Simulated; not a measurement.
# MnN2H4 at 3 levels of theory: results, times and hardware

MnN2H4 has 7 atoms, and is taken here with a charge of +1 and with spin multiplicity 5, which need not be its ground state. A run at the PBE0-D4/def2-TZVP level (131 basis functions) needed 4.7 s, on 4 threads of an AMD EPYC 7571, building on an earlier run. Every run below took under a minute.

Neighbour distances: Mn–N 1.88 Å, N–H 1.01 Å. Single points, run with an electronic-structure code. Settings: def2-TZVP (131 functions); unrestricted; no search from other starts; started from an earlier run. Hardware for each run: 4 threads of an AMD EPYC 7571.

| Method | Energy (hartree) | Wall time |
| --- | --- | --- |
| PBE-D4 | −1262.34709 | 3.9 s |
| r²SCAN-D4 | −1262.63389 | 11 s |
| PBE0-D4 | −1262.35995 | 4.7 s |

No ratio to PBE-D4 is drawn for r²SCAN-D4 or PBE0-D4, because of a start from an earlier run. ⟨S²⟩ of the unrestricted determinant reaches 6.76, against 6.00 for a pure spin state.

The PBE0-D4 run was launched with `dft run in.yaml --threads 4 --pin off --events-out ev --progress --plain --max-ram 3916MiB`.

Each time is the wall time of a single run on a host shared with other jobs, which makes it rough. The times of the program are those of a development build of December 2026. Results belong to these settings; their convergence is not shown here.
